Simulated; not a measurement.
# CuSi26C27: results and run times by method

The system is a supercell of composition CuSi26C27 with a charge of +1 per cell. A run at the HSE06 level (54 atoms, 1×1×1 shifted k mesh) finished in 3.6 min, on 8 threads of an AMD EPYC 7R43 (Zen 3), building on an earlier run.

Cell: 54 atoms, edges of 9.291 Å, angles of 60°, 10.50 Å³ per atom. Single points with forces, computed with an electronic-structure code. Settings: no spin polarisation. Hardware for each run: 8 threads of an AMD EPYC 7R43 (Zen 3).
- PBE (plane waves to 420 eV with PAW (an earlier set); 2×2×2 shifted mesh; started from an earlier run; also populations and analysis of states): 5.8 s; gap 0.15 eV, largest force 0.011 eV/Å
- r²SCAN (plane waves to 500 eV with PAW (an earlier set); 2×2×2 shifted mesh): 20 s; gap 0.15 eV, largest force 0.021 eV/Å
- HSE06 (plane waves to 420 eV with PAW (an earlier set); 1×1×1 shifted mesh; started from an earlier run; also populations and analysis of states): 3.6 min; largest force 1.155 eV/Å

No ratio to PBE is drawn for r²SCAN or HSE06, since the runs differ in settings. At one k point in this cell, the results of HSE06 may be off.

The HSE06 run was launched with `dft run input.yaml --threads 8 --pin off --max-ram 18841MiB --backend cpu --events-out ev --progress --plain --runs-dir out`.

Each time is the wall time of a single run on a shared host, where other jobs can slow it. The program was a development build of December 2026, and later builds may differ in speed. Gaps lie between the cell's highest filled and lowest empty level on the k mesh. The 1×1×1 mesh is coarse, and a denser one would cost more. The results hold for the settings shown, and need not be converged.
